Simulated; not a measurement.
# Timings for CHGaLiN: r²SCAN, CCSD(T) and more

CHGaLiN has 5 atoms, and is taken here as neutral and with spin multiplicity 1. A run at the CCSD(T)/def2-TZVPP level (143 basis functions) needed 26 s, on 2 threads of an Arm Neoverse V1. Every run below took under a minute.

Neighbour distances include: Ga–C 2.30 Å, Li–Ga 2.67 Å, C–N 1.17 Å, Li–N 1.80 Å. Single points, run with an electronic-structure code. Hardware for each run: 2 threads of an Arm Neoverse V1.
- r²SCAN-D4 (def2-SVP, 74 functions; no search from other starts): 1.3 s; energy −2025.43087 hartree
- HF (STO-3G, 34 functions): 0.38 s; energy −1999.88530 hartree

No cost ratio is given, since the runs differ in settings.

Another geometry was used too. Neighbour distances include: Ga–C 2.22 Å, Li–Ga 2.59 Å, C–N 1.17 Å, Li–N 1.94 Å. Single point, computed with an electronic-structure code. Settings: def2-TZVPP (143 functions). CCSD(T) (11 frozen orbitals) took 26 s on 2 threads of an Arm Neoverse V1. Result: energy −2024.27871 hartree, correlation energy −0.63286 hartree.

The CCSD(T)/def2-TZVPP run was launched with `dft run input.yaml --threads 2 --pin off --max-ram 4350MiB --events-out events.jsonl --progress --plain --runs-dir runs`.

Times are wall-clock times, each measured once on a host shared with other jobs, which makes it rough. The program was a development build of December 2026, and later builds may differ in speed. Unless noted, its times include a search for a lower state from other starts. The results hold for the settings shown, and need not be converged.
